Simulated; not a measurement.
# The cost of calculations on CaI2

CaI2 has 3 atoms, and is taken here with a charge of −1 and with spin multiplicity 2. A run at the CCSD(T)/def2-SVPD level (97 basis functions) needed 14 s, on 4 threads of an Arm Neoverse V1, building on an earlier run. Every run below took under a minute.

Neighbour distances: Ca–I 2.94 Å. Single points, run with an electronic-structure code. Settings: unrestricted; no search from other starts; core potential; started from an earlier run. Hardware for each run: 4 threads of an Arm Neoverse V1.

| Method | Basis | Energy (hartree) | Correlation energy (hartree) | Wall time | Notes |
| --- | --- | --- | --- | --- | --- |
| PBE-D4 | def2-TZVPD (154 functions) | −1272.97358 | – | 3.1 s |  |
| r²SCAN-D4 | def2-TZVPD (154 functions) | −1273.41997 | – | 9.0 s | also forces |
| HF | def2-TZVPD (154 functions) | −1270.31326 | – | 3.2 s |  |
| BHLYP-D4 | def2-TZVPD (154 functions) | −1273.14494 | – | 5.5 s |  |
| CAM-B3LYP-D4 | def2-TZVPD (154 functions) | −1273.26344 | – | 7.0 s |  |
| PBE0-D4 | def2-TZVPD (154 functions) | −1273.07521 | – | 5.5 s |  |
| PBE-QIDH | def2-TZVPD (154 functions) | −1272.67018 | – | 7.5 s | 13 frozen orbitals |
| MP2 | def2-TZVPD (154 functions) | −1271.50543 | −1.19218 | 3.2 s | 13 frozen orbitals |
| RPA@PBE | def2-TZVPD (154 functions) | −1271.82660 | −1.54949 | 7.0 s | 13 frozen orbitals |
| CCSD(T) | def2-SVPD (97 functions) | −1270.62009 | −0.40378 | 14 s | 13 frozen orbitals |

No ratio to PBE-D4/def2-TZVPD is drawn for the higher levels, because of different settings or a start from an earlier run. The highest filled level lies above zero in at least one run, where the extra charge is then held only by the finite basis.

The CCSD(T)/def2-SVPD run was launched with `dft run in.yaml --threads 4 --pin off --events-out ev --progress --plain --max-ram 3916MiB`.

Each time is the wall time of a single run on a host shared with other jobs, which makes it rough. The program was a development build of December 2026, and later builds may differ in speed. The results hold for the settings shown, and need not be converged.
